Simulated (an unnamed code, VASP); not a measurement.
# The cost of calculations on CaI2

The system is a crystal of composition CaI2. A run at the G₀W₀@PBE level (3 atoms, 6×6×2 k mesh) finished in 11 min in the unnamed code, on 2 threads of an Arm Neoverse N1.

Cell: 3 atoms, space group P-3m1, edges of 4.468, 4.468 and 6.973 Å, angles of 90°, 90° and 120°, 40.19 Å³ per atom. Single points, computed with the unnamed code. Settings: no spin polarisation.

| Method | Basis | k mesh | Gap (eV) | Pressure (GPa) | Largest force (eV/Å) | Wall time | Hardware | Notes |
| --- | --- | --- | --- | --- | --- | --- | --- | --- |
| PBE | PAW, 420 eV | 6×6×4 | 3.47 | 1.0 | 0.004 | 10 s | 2 threads, Arm Neoverse N1 | also forces, stress and bands on a path |
| r²SCAN | PAW, 500 eV | 6×6×4 | 3.94 | 0.6 | 0.015 | 13 s | 2 threads, Arm Neoverse N1 | also forces, stress, bands on a path and fields on a grid |
| HSE06 | PAW, 420 eV | 6×6×2 | 4.55 | 0.7 | 0.051 | 23 s | 4 threads, Arm Neoverse V1 | also forces and stress |
| HSE06 | PAW, 420 eV | 6×6×4 | 4.55 | 0.7 | 0.051 | 5.5 min | 2 threads, Arm Neoverse N1 | also forces, stress and bands on a path |
| PBE0 | PAW, 420 eV | 6×6×4 | 5.26 | 0.7 | 0.049 | 5.5 min | 2 threads, Arm Neoverse N1 | also forces, stress and bands on a path |
| G₀W₀@PBE | PAW, 420 eV | 6×6×2 | 5.78 | – | – | 11 min | 2 threads, Arm Neoverse N1 | 359 empty bands; screening to 120 eV; contour deformation |

No ratio to PBE is drawn for the higher levels, since the runs differ in hardware or settings. The gap is 1.08 eV wider with HSE06 (6×6×4 mesh) than with PBE. The 5.78 eV of G₀W₀@PBE is a quasiparticle gap; its starting point has 3.47 eV.

The cell is the same as above. Single points, computed with VASP 6.6.1. Settings: no spin polarisation.

| Method | Basis | k mesh | Gap (eV) | Pressure (GPa) | Largest force (eV/Å) | Hardware | Notes |
| --- | --- | --- | --- | --- | --- | --- | --- |
| PBE | PAW (Ca_sv, I), 520 eV | 6×6×4 | 3.47 | 1.0 | 0.009 | 1 MPI rank, Intel Xeon Platinum 8259CL (Cascade Lake) | also forces and stress |
| r²SCAN | PAW (Ca_sv, I), 520 eV | 6×6×4 | 3.94 | 0.7 | 0.006 | 1 MPI rank, Intel Xeon Platinum 8259CL (Cascade Lake) | also forces and stress |
| HSE06 | PAW (Ca_sv, I), 400 eV | 6×6×2 | 4.56 | 0.8 | 0.041 | 1 MPI rank, Intel Xeon Platinum 8375C (Ice Lake) | also forces, stress and fields on a grid |
| G₀W₀@LDA | PAW (Ca_sv_GW, I_GW), 500 eV | 3×3×2 | 5.60 | – | – | 1 MPI rank, Intel Xeon Platinum 8488C (Sapphire Rapids) | 72 bands; screening to 80 eV; PRECFOCK = Fast |

The gap is 0.47 eV wider with r²SCAN than with PBE. The 5.60 eV of G₀W₀@LDA is a quasiparticle gap; its starting point has 3.47 eV.

Starting cell: 3 atoms, space group P-3m1, edges of 4.529, 4.529 and 7.210 Å, angles of 90°, 90° and 120°, 42.69 Å³ per atom. Relaxations of cell and atoms, run with the unnamed code. Settings: a 6×6×4 k mesh; no spin polarisation.

| Method | Basis | Relaxed volume (Å³/atom) | Gap (eV) | Wall time | Hardware | Notes |
| --- | --- | --- | --- | --- | --- | --- |
| PBE-D3(BJ) | PAW, 420 eV | 39.31 | 3.42 | 40 s | 1 thread, Arm Neoverse V1 | also fields on a grid |
| r²SCAN | PAW, 500 eV | 42.67 | 4.14 | 26 s | 1 thread, Intel Xeon Platinum 8488C (Sapphire Rapids) |  |

No ratio is drawn from the two times, since the runs differ in hardware and settings.

The G₀W₀@PBE run was launched with `dft run input.yaml --threads 2 --pin off --max-ram 2211MiB --backend cpu --events-out ev --progress --plain --runs-dir out`.

Times are wall-clock times, each measured once on a shared host, where other jobs can slow it. The times of the unnamed code are those of a development build of December 2026. Gaps are read on the k mesh, which can miss the band edges. Results belong to these settings; their convergence is not shown here.
